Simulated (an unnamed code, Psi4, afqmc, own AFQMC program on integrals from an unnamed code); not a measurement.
SiO2: results and run times by method

SiO2 (SMILES O=[Si]=O) has 3 atoms, and is taken here as neutral and with spin multiplicity 1.

Neighbour distances: Si–O 1.51 Å. Single points, run with the unnamed code.

Method     Basis                       Energy (hartree)  Correlation energy (hartree)  HOMO–LUMO gap (eV)  Wall time  Hardware                                            Notes
LDA        def2-TZVPP (104 functions)  −437.81945        –                             3.94                0.35 s     2 threads, AMD EPYC 7R13 (Zen 3)
revPBE-D4  def2-TZVPP (104 functions)  −439.93124        –                             4.02                0.50 s     2 threads, AMD EPYC 7R13 (Zen 3)
B97M-V     def2-TZVPP (104 functions)  −439.90578        –                             4.69                1.4 s      2 threads, AMD EPYC 7R13 (Zen 3)
r²SCAN-D4  def2-TZVPP (104 functions)  −439.93117        –                             4.56                1.1 s      2 threads, AMD EPYC 7R13 (Zen 3)                    also forces
HF         cc-pVTZ (94 functions)      −438.71911        –                             14.00               1.6 s      1 thread, Arm Neoverse V1
HSE06-D4   def2-TZVPP (104 functions)  −439.72873        –                             5.70                0.65 s     2 threads, AMD EPYC 7R13 (Zen 3)
PBE0-D4    def2-TZVPP (104 functions)  −439.74107        –                             6.49                0.60 s     2 threads, AMD EPYC 7R13 (Zen 3)
ωB97X-V    def2-TZVPP (104 functions)  −439.91937        –                             11.15               1.5 s      2 threads, AMD EPYC 7R13 (Zen 3)
B2PLYP     def2-TZVPP (104 functions)  −439.82550        –                             –                   1.4 s      2 threads, AMD EPYC 7R13 (Zen 3)                    7 frozen orbitals
MP2        cc-pVTZ (94 functions)      −439.30628        −0.58717                      –                   1.9 s      1 thread, Arm Neoverse V1                           7 frozen orbitals
RPA@PBE    def2-TZVPP (104 functions)  −439.55469        −0.87591                      –                   1.6 s      2 threads, AMD EPYC 7R13 (Zen 3)                    7 frozen orbitals
CCSD(T)    def2-TZVPP (104 functions)  −439.33002        −0.60157                      –                   2.2 s      2 threads, AMD EPYC 7R13 (Zen 3)                    7 frozen orbitals
CCSD(T)    def2-QZVPP (184 functions)  −439.38987        −0.64520                      –                   2.5 s      1 × NVIDIA H100 + 2 threads, AMD EPYC 7R13 (Zen 3)  7 frozen orbitals
CCSDT      STO-3G (19 functions)       −433.36294        −0.22647                      –                   0.32 s     1 thread, Arm Neoverse V2                           7 frozen orbitals
CCSDT(Q)   STO-3G (19 functions)       −433.36494        −0.22847                      –                   0.54 s     1 thread, Arm Neoverse V2                           7 frozen orbitals
CCSDTQ     STO-3G (19 functions)       −433.36433        −0.22786                      –                   8.4 s      1 thread, Arm Neoverse V2                           7 frozen orbitals
full CI    STO-3G (19 functions)       −433.36311        –                             –                   0.74 s     1 thread, Arm Neoverse V2                           7 frozen orbitals

On like hardware and at like settings, B2PLYP/def2-TZVPP took about as long as B97M-V/def2-TZVPP, RPA@PBE/def2-TZVPP about 1.1 times as long and CCSD(T)/def2-TZVPP about 1.5 times as long. No ratio to B97M-V/def2-TZVPP is drawn for some of the others, because of different hardware or settings or a very short run.

Neighbour distances at the start: Si–O 1.51 Å. Geometry optimisations, computed with the unnamed code. Settings: aug-cc-pV(T+d)Z (147 functions).

Method   Energy (hartree)  Correlation energy (hartree)  Wall time  Hardware                                                Notes
PBE      −439.73667        –                             4.0 s      4 threads, Intel Xeon Platinum 8488C (Sapphire Rapids)
r²SCAN   −439.93331        –                             6.3 s      4 threads, Intel Xeon Platinum 8488C (Sapphire Rapids)
B3LYP    −440.04636        –                             15 s       4 threads, Arm Neoverse V1
B2PLYP   −439.83233        –                             17 s       4 threads, Intel Xeon Platinum 8488C (Sapphire Rapids)  7 frozen orbitals
MP2      −439.33109        −0.60483                      7.6 s      4 threads, Intel Xeon Platinum 8488C (Sapphire Rapids)  7 frozen orbitals
CCSD(T)  −439.34719        −0.61928                      3.4 min    8 threads, Arm Neoverse V2                              7 frozen orbitals

No ratio to PBE is drawn for the higher levels, because of different hardware or settings or possibly different numbers of steps. Some correlated runs don't start from the lowest Hartree–Fock determinant.

Another geometry was used too. Neighbour distances: Si–O 1.52 Å. Single point, computed with afqmc (an in-house AFQMC program). Settings: def2-TZVP (99 functions); 16 correlated electrons; integrals made beforehand. AFQMC/CISD (phaseless, with the CISD trial state; statistical error 0.30 millihartree) on one NVIDIA H100 GPU and 2 threads of an AMD EPYC 7R13 (Zen 3). Result: energy −439.33165 hartree.

Neighbour distances: Si–O 1.51 Å. Single points, computed with Psi4 1.11. Settings: cc-pVTZ (94 functions). Each run used 1 thread of an Intel Xeon at 2.5 GHz (Skylake/Cascade Lake).

Method   Energy (hartree)  Correlation energy (hartree)  HOMO–LUMO gap (eV)  Notes
SVWN5    −437.81958        –                             4.01
M06-L    −439.98343        –                             4.72
HF       −438.71911        –                             14.00               also forces
ωB97M-V  −439.96352        –                             10.96
B2PLYP   −439.81608        –                             –                   7 frozen orbitals; density fitting for correlation
MP2      −439.30628        −0.58717                      –                   7 frozen orbitals
MP3      −439.28084        −0.56173                      –                   7 frozen orbitals
CCSD(T)  −439.32292        −0.60381                      –                   7 frozen orbitals

MP2 gives 97 % of the correlation energy of CCSD(T).

The AFQMC/CISD/def2-TZVP run was launched with:
    afqmc ham --method phaseless --trial cisd --walkers 4000 --populations 20 --least-time 60 --time-step 0.005 --steps-per-block 50 --equilibration-blocks 28 --max-blocks 4000 --target-error 0.00024 --factor-cut 1e-05 --seed 786 --release-times 0.24,0.51,0.99,1.5 --release-step 0.03 --release-every 4 --taylor-order 6

Each time is the wall time of a single run on a host shared with other jobs, which makes it rough. Other jobs may have used the GPU too. The unnamed code was a development build of December 2026, and later builds may differ in speed. Unless noted, its times include a search for a lower state from other starts. Results belong to these settings; their convergence is not shown here.
